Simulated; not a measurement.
# What r²SCAN and CCSD(T) cost for C3H9BN2

C3H9BN2 (SMILES B1NCCCN1) has 15 atoms, and is taken here as neutral and with spin multiplicity 1. A run at the CCSD(T)/def2-SVP level (129 basis functions) needed 22 s, on 2 threads of an Intel Xeon at 2.7 GHz. Every run below took under a minute.

Neighbour distances include: C–N 1.45 Å, C–C 1.53 Å, B–N 1.42 Å, N–H 1.01 Å. Single points, computed with an electronic-structure code. Each run used 2 threads of an Intel Xeon at 2.7 GHz.

| Method | Basis | Energy (hartree) | Correlation energy (hartree) | Wall time | Notes |
| --- | --- | --- | --- | --- | --- |
| MP2 | def2-TZVPP (312 functions) | −253.62970 | −1.02897 | 11 s | 6 frozen orbitals |
| CCSD(T) | def2-SVP (129 functions) | −253.25005 | −0.92763 | 22 s | 6 frozen orbitals |

No ratio is drawn from the two times, since the runs differ in settings.

Another geometry was used too. Neighbour distances include: C–N 1.45 Å, C–C 1.53 Å, B–N 1.40 Å, N–H 1.01 Å. Single point, run with an electronic-structure code. Settings: def2-SVP (129 functions); no search from other starts. r²SCAN-D4 took 2.1 s on 2 threads of an Intel Xeon at 2.7 GHz. Result: energy −253.82800 hartree.

The CCSD(T)/def2-SVP run was launched with `dft run input.yaml --threads 2 --pin off --max-ram 4350MiB --events-out events.jsonl --progress --plain --runs-dir runs`.

Times are wall-clock times, each measured once on a host shared with other jobs, which makes it rough. The times of the program are those of a development build of December 2026. Unless noted, its times include a search for a lower state from other starts. Results belong to these settings; their convergence is not shown here.
